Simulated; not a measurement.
# CH7AlN2 at 12 levels of theory: results, times and hardware

CH7AlN2 has 11 atoms, and is taken here as neutral and with spin multiplicity 1. A run at the CCSD(T)/def2-TZVPP level (233 basis functions) took 62 s, on 4 threads of an Arm Neoverse V1. Every run below took under five minutes.

Neighbour distances include: Al–N 1.68 to 2.01 Å, C–N 1.42 Å, Al–H 1.58 Å, N–H 1.01 to 1.04 Å. The geometry need not be a minimum. Single points, computed with an electronic-structure code. Each one ran with 4 threads of an Arm Neoverse V1.

| Method | Basis | Energy (hartree) | Correlation energy (hartree) | HOMO–LUMO gap (eV) | Wall time | Notes |
| --- | --- | --- | --- | --- | --- | --- |
| BLYP-D4 | def2-TZVPP (233 functions) | −394.26153 | – | – | 1.5 s |  |
| PBE-D4 | def2-TZVPP (233 functions) | −393.97948 | – | – | 1.5 s |  |
| B97M-V | def2-TZVPP (233 functions) | −394.22656 | – | – | 6.5 s |  |
| r²SCAN-D4 | def2-TZVPP (233 functions) | −394.18808 | – | – | 2.9 s |  |
| HF | STO-3G (31 functions) | −387.86481 | – | – | 0.10 s |  |
| B3LYP-D4 | def2-TZVPP (233 functions) | −394.34417 | – | – | 1.8 s |  |
| PBE0-D4 | def2-TZVPP (233 functions) | −394.01004 | – | 4.84 | 2.0 s |  |
| ωB97M-V | def2-TZVPP (233 functions) | −394.20877 | – | – | 6.5 s |  |
| PBE-QIDH | def2-TZVPP (233 functions) | −393.89599 | – | – | 3.9 s | 8 frozen orbitals |
| MP2 | def2-QZVPP (451 functions) | −393.56384 | −0.75556 | – | 15 s | 8 frozen orbitals |
| RPA@PBE | def2-TZVPP (233 functions) | −393.91432 | −1.16984 | – | 4.3 s | 8 frozen orbitals |
| CCSD(T) | def2-TZVPP (233 functions) | −393.56267 | −0.76929 | – | 62 s | 8 frozen orbitals |

With matching settings and hardware, PBE-QIDH/def2-TZVPP took about 2.6 times as long as PBE-D4/def2-TZVPP, RPA@PBE/def2-TZVPP about 2.9 times and CCSD(T)/def2-TZVPP about 41 times. No ratio to PBE-D4/def2-TZVPP is drawn for MP2/def2-QZVPP, since the runs differ in settings.

The CCSD(T)/def2-TZVPP run was launched with `dft run in.yaml --threads 4 --pin off --events-out ev --progress --plain --max-ram 9574MiB`.

Each time is the wall time of a single run on a shared host, where other jobs can slow it. The times of the program are those of a development build of December 2026. Unless noted, its times include a search for a lower state from other starts. The results hold for the settings shown, and need not be converged.
